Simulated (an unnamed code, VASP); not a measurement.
# Y6FeBi2 at 2 levels of theory: results, times and hardware

The system is a crystal of composition Y6FeBi2. A run at the r²SCAN level (9 atoms, 5×5×8 k mesh) finished in 36 min in VASP, with 4 MPI ranks on an Intel Xeon Platinum 8259CL (Cascade Lake).

Cell: 9 atoms, space group P-62m, edges of 8.368, 8.368 and 4.220 Å, angles of 90°, 90° and 120°, 28.43 Å³ per atom. Single point with forces, stress, Bader charges, populations and fields on a grid, run with the unnamed code. Settings: plane waves to 420 eV with PAW; a 6×6×8 k mesh; spin-polarised; PBE. Result: no gap, pressure −0.4 GPa, largest force 0.081 eV/Å, net moment 0.71 μB.

Another cell: 9 atoms, space group P-62m, edges of 8.259, 8.259 and 4.184 Å, angles of 90°, 90° and 120°, 27.46 Å³ per atom. Single point with forces and stress, run with VASP 6.6.1. Settings: plane waves to 520 eV with PAW (Bi_d, Fe, Y_sv); a 5×5×8 k mesh; no spin polarisation. r²SCAN took 36 min with 4 MPI ranks on an Intel Xeon Platinum 8259CL (Cascade Lake). Result: no gap, pressure 0.8 GPa, largest force 0.393 eV/Å.

The time of r²SCAN includes a first step with PBE, which took 9.5 min.

Each step of the r²SCAN run was launched with `mpirun -np 4 vasp_std > vasp.out`.

Times are wall-clock times, each measured once on a host shared with other jobs, which makes it rough. The results hold for the settings shown, and need not be converged.
